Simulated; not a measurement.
# The cost of calculations on C2H5Cl2In

C2H5Cl2In (SMILES C[CH2][In]([Cl])[Cl]) has 10 atoms, and is taken here as neutral and with spin multiplicity 1. A run at the CCSD(T)/def2-TZVPP level (266 basis functions) finished in 12 s, on one NVIDIA H100 GPU and 2 threads of an AMD EPYC 7R13 (Zen 3). Every run below took under a minute.

Neighbour distances: In–Cl 2.32 to 2.33 Å, In–C 2.14 Å, C–C 1.52 Å, C–H 1.09 Å. Single points, computed with an electronic-structure code. Settings: core potential.

| Method | Basis | Energy (hartree) | Correlation energy (hartree) | HOMO–LUMO gap (eV) | Dipole (D) | Wall time | Hardware | Notes |
| --- | --- | --- | --- | --- | --- | --- | --- | --- |
| LDA | def2-TZVPP (266 functions) | −1185.87295 | – | 4.40 | – | 3.4 s | 2 threads, AMD EPYC 7R13 (Zen 3) |  |
| revPBE-D4 | def2-TZVPP (266 functions) | −1189.79985 | – | 4.57 | – | 7.0 s | 2 threads, AMD EPYC 7R13 (Zen 3) |  |
| B97M-V | def2-TZVPP (266 functions) | −1189.69072 | – | 4.96 | – | 36 s | 2 threads, AMD EPYC 7R13 (Zen 3) |  |
| r²SCAN-D4 | def2-TZVPP (266 functions) | −1189.88730 | – | 5.01 | 4.15 | 18 s | 2 threads, AMD EPYC 7R13 (Zen 3) | also forces |
| HSE06-D4 | def2-TZVPP (266 functions) | −1189.50811 | – | 5.81 | – | 8.5 s | 2 threads, AMD EPYC 7R13 (Zen 3) |  |
| LC-ωPBE | def2-TZVPP (266 functions) | −1189.65311 | – | 11.26 | – | 7.5 s | 2 threads, AMD EPYC 7R13 (Zen 3) |  |
| PBE0-D4 | def2-TZVPP (266 functions) | −1189.53012 | – | 6.57 | – | 12 s | 2 threads, AMD EPYC 7R13 (Zen 3) |  |
| PBE-QIDH | def2-TZVPP (266 functions) | −1189.14342 | – | – | – | 14 s | 2 threads, AMD EPYC 7R13 (Zen 3) | 16 frozen orbitals |
| MP2 | def2-QZVPP (486 functions) | −1188.31703 | −1.25986 | – | – | 13 s | 1 × NVIDIA H100 + 2 threads, AMD EPYC 7R13 (Zen 3) | 16 frozen orbitals |
| RPA@PBE | def2-TZVPP (266 functions) | −1188.56552 | −1.60465 | – | – | 16 s | 2 threads, AMD EPYC 7R13 (Zen 3) | 16 frozen orbitals |
| CCSD(T) | def2-TZVPP (266 functions) | −1188.12379 | −1.09715 | – | – | 12 s | 1 × NVIDIA H100 + 2 threads, AMD EPYC 7R13 (Zen 3) | 16 frozen orbitals |

At the same numerical settings on the same kind of machine, PBE-QIDH/def2-TZVPP took about 1.6 times as long as HSE06-D4/def2-TZVPP. No ratio to HSE06-D4/def2-TZVPP is drawn for MP2/def2-QZVPP, RPA@PBE/def2-TZVPP or CCSD(T)/def2-TZVPP, because of different hardware or settings or possibly different loads on the hosts. A busy host probably lengthened the runs of B97M-V/def2-TZVPP, MP2/def2-QZVPP and CCSD(T)/def2-TZVPP.

The CCSD(T)/def2-TZVPP run was launched with `dft run in.yaml --threads 2 --pin off --events-out ev --progress --plain --max-ram 32768MiB --backend cuda --devices 0, --max-vram 18GiB`.

Each time is the wall time of a single run on a shared host, where other jobs can slow it. Other jobs may have used the GPU too. The times of the program are those of a development build of December 2026. Unless noted, its times include a search for a lower state from other starts. The results hold for the settings shown, and need not be converged.
